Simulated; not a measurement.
# Timings for C4H7NO3S: HF and r²SCAN

C4H7NO3S (SMILES CCS(=O)(=O)OCC#N) has 16 atoms, and is taken here as neutral and with spin multiplicity 1. A run at the r²SCAN-D4/def2-SVP level (165 basis functions) finished in 2.7 s, on 4 threads of an Arm Neoverse V1. Every run below took under ten seconds.

Neighbour distances include: S–O 1.43 to 1.63 Å, C–S 1.80 Å, C–O 1.42 Å, C–N 1.14 Å. Single points, computed with an electronic-structure code. Hardware for each run: 4 threads of an Arm Neoverse V1.
- r²SCAN-D4 (def2-SVP, 165 functions; no search from other starts): 2.7 s; energy −834.44578 hartree
- HF (STO-3G, 56 functions): 0.30 s; energy −821.71302 hartree

No cost ratio is given, since the runs differ in settings.

The r²SCAN-D4/def2-SVP run was launched with `dft run input.yaml --threads 4 --pin off --max-ram 7830MiB --events-out events.jsonl --progress --plain --runs-dir runs`.

Each time is the wall time of a single run on a host shared with other jobs, which makes it rough. The program was a development build of December 2026, and later builds may differ in speed. Unless noted, its times include a search for a lower state from other starts. Results belong to these settings; their convergence is not shown here.
